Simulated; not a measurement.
# Timings for SbTe2: PBE, PBE0 and more

SbTe2 has 3 atoms, and is taken here as neutral and with spin multiplicity 2. A run at the PBE0-D4/def2-TZVP level (150 basis functions) needed 2.2 s, on 4 threads of an Intel Xeon Platinum 8488C (Sapphire Rapids), building on an earlier run.

Neighbour distances: Te–Te 2.87 Å, Sb–Te 2.66 Å. Single points, computed with an electronic-structure code. Settings: def2-TZVP (150 functions); unrestricted; no search from other starts; core potential; started from an earlier run. Each one ran with 4 threads of an Intel Xeon Platinum 8488C (Sapphire Rapids).
- PBE-D4: 1.4 s; energy −776.37004 hartree
- r²SCAN-D4: 3.3 s; energy −776.68017 hartree
- PBE0-D4: 2.2 s; energy −776.41015 hartree

No ratio to PBE-D4 is drawn for r²SCAN-D4 or PBE0-D4, because of a start from an earlier run.

The PBE0-D4 run was launched with `dft run in.yaml --threads 4 --pin off --events-out ev --progress --plain --max-ram 3916MiB`.

Times are wall-clock times, each measured once on a shared host, where other jobs can slow it. The program was a development build of December 2026, and later builds may differ in speed. Results belong to these settings; their convergence is not shown here.
